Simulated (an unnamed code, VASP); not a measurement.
# Timings for Hf2WCSe2O2: PBEsol, HSE06 and more

The system is an interface cell of composition Hf2WCSe2O2. A run at the HSE06 level (8 atoms, 6×6×1 k mesh) took 63 s in the unnamed code, on 2 threads of an Intel Xeon 6975P-C (Granite Rapids).

Cell: 8 atoms, edges of 3.235, 3.235 and 26.140 Å, angles of 90°, 90° and 120°. Single points with fields on a grid, computed with the unnamed code. Each one ran with 2 threads of an Intel Xeon 6975P-C (Granite Rapids).

| Method | Basis | k mesh | Gap (eV) | Largest force (eV/Å) | Wall time | Notes |
| --- | --- | --- | --- | --- | --- | --- |
| PBEsol+SOC | fully relativistic PAW, 420 eV | 12×12×1 | 0.26 | 0.091 | 1.7 min | noncollinear spin; also forces |
| HSE06 | PAW, 420 eV | 6×6×1 | 1.11 | – | 63 s | no spin polarisation |

No ratio is drawn from the two times, since the runs differ in settings.

Another structure of this composition: 8 atoms, edges of 3.275, 3.275 and 26.140 Å, angles of 90°, 90° and 120°. Single point with forces, stress and fields on a grid, computed with VASP 6.6.1. Settings: plane waves to 580 eV with PAW (C, Hf_pv, O, Se, W_sv); a 12×12×1 k mesh; no spin polarisation; r²SCAN+rVV10. Result: gap 1.12 eV, largest force 0.176 eV/Å.

The HSE06 run was launched with `dft run input.yaml --threads 2 --pin off --max-ram 5120MiB --backend cpu --events-out ev --progress --plain --runs-dir out`.

Times are wall-clock times, each measured once on a host shared with other jobs, which makes it rough. The times of the unnamed code are those of a development build of December 2026. With spin, its times can include a search for a lower state. Gaps lie between the cell's highest filled and lowest empty level on the k mesh. Results belong to these settings; their convergence is not shown here.
